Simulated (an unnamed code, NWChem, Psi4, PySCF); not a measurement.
# Timings for CdHOF: PBE, CCSD(T) and more

CdHOF (SMILES [OH][Cd][F]) has 4 atoms, and is taken here as neutral and with spin multiplicity 1. A run at the CCSD(T)/def2-SVP level (64 basis functions) took 15 s in the unnamed code, on 1 thread of an Arm Neoverse V1.

Neighbour distances: Cd–F 1.93 Å, Cd–O 1.95 Å, O–H 0.96 Å. Single points, run with the unnamed code. Settings: def2-SVP (64 functions); core potential. Each run used 1 thread of an Arm Neoverse V1.

| Method | Energy (hartree) | Correlation energy (hartree) | HOMO–LUMO gap (eV) | Wall time | Notes |
| --- | --- | --- | --- | --- | --- |
| BLYP | −343.20325 | – | 3.78 | 4.5 s |  |
| PBE | −343.09482 | – | 3.88 | 4.5 s |  |
| r²SCAN | −343.24250 | – | 4.51 | 9.6 s |  |
| HF | −341.57103 | – | 13.63 | 1.2 s |  |
| HSE06 | −343.07119 | – | 5.70 | 5.7 s |  |
| PBE0 | −343.07916 | – | 6.48 | 5.7 s |  |
| ωB97M-V | −343.14617 | – | 10.71 | 68 s |  |
| B2PLYP | −342.94019 | – | – | 8.1 s | 2 frozen orbitals |
| MP2 | −342.32121 | −0.75018 | – | 1.4 s | 2 frozen orbitals |
| RPA@PBE | −342.57228 | −1.05522 | – | 7.8 s | 2 frozen orbitals |
| CCSD(T) | −342.32699 | −0.75596 | – | 15 s | 2 frozen orbitals |

On like hardware and at like settings, B2PLYP took about 1.8 times as long as PBE, MP2 about 0.32 times and RPA@PBE about 1.7 times. A ratio under one can come from fewer iterations or a quieter host. No ratio to PBE is drawn for CCSD(T), since the runs differ in settings. MP2 gives 99 % of the correlation energy of CCSD(T).

The geometry is the same as above. Single points, computed with Psi4 1.11. Settings: core potential.

| Method | Basis | Energy (hartree) | Correlation energy (hartree) | HOMO–LUMO gap (eV) | Dipole (D) | Hardware | Notes |
| --- | --- | --- | --- | --- | --- | --- | --- |
| BLYP | def2-TZVP (108 functions) | −343.47847 | – | 3.95 | 2.08 | 1 thread, AMD EPYC 7R43 (Zen 3) |  |
| ωB97M-V | def2-SVP (64 functions) | −343.14615 | – | 10.71 | 2.01 | 1 thread, Intel Xeon 6975P-C (Granite Rapids) |  |
| B2PLYP | def2-SVP (64 functions) | −342.94017 | – | – | – | 1 thread, Intel Xeon 6975P-C (Granite Rapids) | 2 frozen orbitals; density fitting for correlation |
| MP3 | def2-SVP (64 functions) | −342.29662 | −0.72559 | – | – | 1 thread, Intel Xeon 6975P-C (Granite Rapids) | 2 frozen orbitals |

No ratio to BLYP/def2-TZVP is drawn for ωB97M-V/def2-SVP, B2PLYP/def2-SVP or MP3/def2-SVP, since the runs differ in hardware and settings.

The geometry is the same as above. Single points, run with NWChem 7.3.0.

| Method | Basis | Energy (hartree) | Correlation energy (hartree) | HOMO–LUMO gap (eV) | Dipole (D) | Hardware | Notes |
| --- | --- | --- | --- | --- | --- | --- | --- |
| PBE | def2-TZVP (108 functions) | −343.36347 | – | 4.03 | 2.06 | 1 thread, AMD EPYC 9R45 (Zen 5) | core potential; also forces |
| B3LYP | def2-TZVPP (132 functions) | −343.59158 | – | – | 2.08 | 1 thread, AMD EPYC 7R43 (Zen 3) | core potential |
| MP2 | 3-21G (56 functions) | −5614.12425 | −0.35623 | – | – | 1 thread, AMD EPYC 9R45 (Zen 5) | 16 frozen orbitals; also forces |

No ratio to PBE/def2-TZVP is drawn for B3LYP/def2-TZVPP or MP2/3-21G, since the runs differ in hardware or settings.

The geometry is the same as above. Single points with forces, computed with PySCF 2.14.0. Hardware for each run: 1 thread of an Intel Xeon at 2.7 GHz.

| Method | Basis | Energy (hartree) | Correlation energy (hartree) | HOMO–LUMO gap (eV) | Dipole (D) | Notes |
| --- | --- | --- | --- | --- | --- | --- |
| PBE | def2-TZVP (108 functions) | −343.36347 | – | 4.03 | 2.06 | core potential |
| HF | def2-SVP (64 functions) | −341.57103 | – | 13.63 | 2.16 | core potential |
| PBE0 | def2-SVP (64 functions) | −343.07916 | – | 6.48 | 2.06 | core potential |
| MP2 | 3-21G (56 functions) | −5614.12425 | −0.35623 | – | – | 16 frozen orbitals |

The CCSD(T)/def2-SVP run was launched with `dft run run.yaml --threads 1 --pin off --max-ram 2610MiB --events-out events.jsonl --progress --plain --runs-dir runs`.

Times are wall-clock times, each measured once on a shared host, where other jobs can slow it. The unnamed code was a development build of December 2026, and later builds may differ in speed. Unless noted, its times include a search for a lower state from other starts. The results hold for the settings shown, and need not be converged.
